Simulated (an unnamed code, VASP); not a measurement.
The cost of calculations on Sr2Cd4Sb4

The system is a slab of composition Sr2Cd4Sb4. A run at the r²SCAN level (10 atoms, 5×5×1 shifted k mesh) took 45 min in VASP, with 1 MPI rank on an Intel Xeon.

Cell: 10 atoms, edges of 4.756, 4.773 and 26.579 Å, angles of 90°, 90° and 59.1°. Single point with forces and stress, run with VASP 6.6.1. Settings: plane waves to 440 eV with PAW (Cd, Sb, Sr_sv); a 5×5×1 shifted k mesh; no spin polarisation. r²SCAN took 45 min with 1 MPI rank on an Intel Xeon. Result: gap 0.52 eV, largest force 5.028 eV/Å.

The forces show that the atoms are well away from equilibrium. The time of r²SCAN includes a first step with PBE, which took 13 min.

Another structure of this composition, at the start: 10 atoms, edges of 4.701, 4.701 and 28.540 Å, angles of 90°, 90° and 120°. Relaxation of the atoms, computed with the unnamed code. Further output: fields on a grid. Settings: plane waves to 420 eV with PAW; a 9×9×1 k mesh; no spin polarisation; PBEsol. Result: no gap.

Each step of the r²SCAN run was launched with:
    mpirun -np 1 vasp_std > vasp.out

Times are wall-clock times, each measured once on a shared host, where other jobs can slow it. The unnamed code was a development build of December 2026. Gaps lie between the cell's highest filled and lowest empty level on the k mesh. Results belong to these settings; their convergence is not shown here.
